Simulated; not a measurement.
# What PBE and PBE0 cost for C6F6Si3

C6F6Si3 has 15 atoms, and is taken here as neutral and with spin multiplicity 3, which need not be its ground state. A run at the PBE0-D4/def2-SVP level (222 basis functions) needed 32 s, on 4 threads of an Arm Neoverse V1. Every run below took under a minute.

Neighbour distances: Si–F 1.60 Å, Si–C 1.82 Å, C–C 1.23 Å. Single points, run with an electronic-structure code. Settings: def2-SVP (222 functions); unrestricted; no search from other starts. Hardware for each run: 4 threads of an Arm Neoverse V1.

| Method | Energy (hartree) | Wall time | Notes |
| --- | --- | --- | --- |
| PBE-D4 | −1694.08299 | 22 s | started from an earlier run |
| PBE0-D4 | −1694.16161 | 32 s |  |

No ratio is drawn from the two times, since the runs differ in settings.

The PBE0-D4 run was launched with `dft run in.yaml --threads 4 --pin off --events-out ev --progress --plain --max-ram 6963MiB`.

Times are wall-clock times, each measured once on a host shared with other jobs, which makes it rough. The program was a development build of December 2026, and later builds may differ in speed. The results hold for the settings shown, and need not be converged.
